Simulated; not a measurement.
# The cost of calculations on NaSi2H2F

NaSi2H2F (SMILES F[SiH]([Na])[SiH]) has 6 atoms, and is taken here as neutral and with spin multiplicity 3, which need not be its ground state. A run at the r²SCAN-D4/def2-SVP level (75 basis functions) needed 13 s, on 1 thread of an AMD EPYC (Zen 3). Every run below took under a minute.

Neighbour distances: Si–Si 2.23 Å, Na–Si 3.35 Å, Si–F 1.70 Å, Si–H 1.49 to 1.50 Å. Single points, computed with an electronic-structure code. Settings: unrestricted. Each run used 1 thread of an AMD EPYC (Zen 3).
- r²SCAN-D4 (def2-SVP, 75 functions; no search from other starts): 13 s; energy −841.83653 hartree
- HF (STO-3G, 34 functions): 1.6 s; energy −830.07594 hartree

No cost ratio is given, since the runs differ in settings.

The r²SCAN-D4/def2-SVP run was launched with `dft run input.yaml --threads 1 --pin off --max-ram 2610MiB --events-out events.jsonl --progress --plain --runs-dir runs`.

Each time is the wall time of a single run on a host shared with other jobs, which makes it rough. The program was a development build of December 2026, and later builds may differ in speed. Unless noted, its times include a search for a lower state from other starts. Results belong to these settings; their convergence is not shown here.
